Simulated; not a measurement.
# The cost of calculations on Al9N9H26

Al9N9H26 has 44 atoms, and is taken here as neutral and with spin multiplicity 3, which need not be its ground state. A run at the PBE0-D4/def2-TZVP level (768 basis functions) finished in 28 s, on one NVIDIA H100 GPU and 2 threads of an AMD EPYC 7R13 (Zen 3). Every run below took under a minute.

Neighbour distances: Al–Al 3.00 Å, Al–N 1.88 to 2.00 Å, Al–H 1.60 to 1.65 Å, N–H 1.03 to 1.04 Å. Single points, computed with an electronic-structure code. Settings: def2-TZVP (768 functions); unrestricted; no search from other starts; density fitting. Each run used one NVIDIA H100 GPU and 2 threads of an AMD EPYC 7R13 (Zen 3).

| Method | Energy (hartree) | Wall time | Notes |
| --- | --- | --- | --- |
| PBE-D4 | −2689.41639 | 26 s | started from an earlier run |
| PBE0-D4 | −2689.64483 | 28 s |  |

No cost ratio is given, since the runs differ in settings.

The PBE0-D4 run was launched with `dft run in.yaml --threads 2 --pin off --events-out ev --progress --plain --max-ram 32768MiB --backend cuda --devices 0, --max-vram 18GiB`.

Each time is the wall time of a single run on a shared host, where other jobs can slow it. Other jobs may have used the GPU too. The times of the program are those of a development build of December 2026. The results hold for the settings shown, and need not be converged.
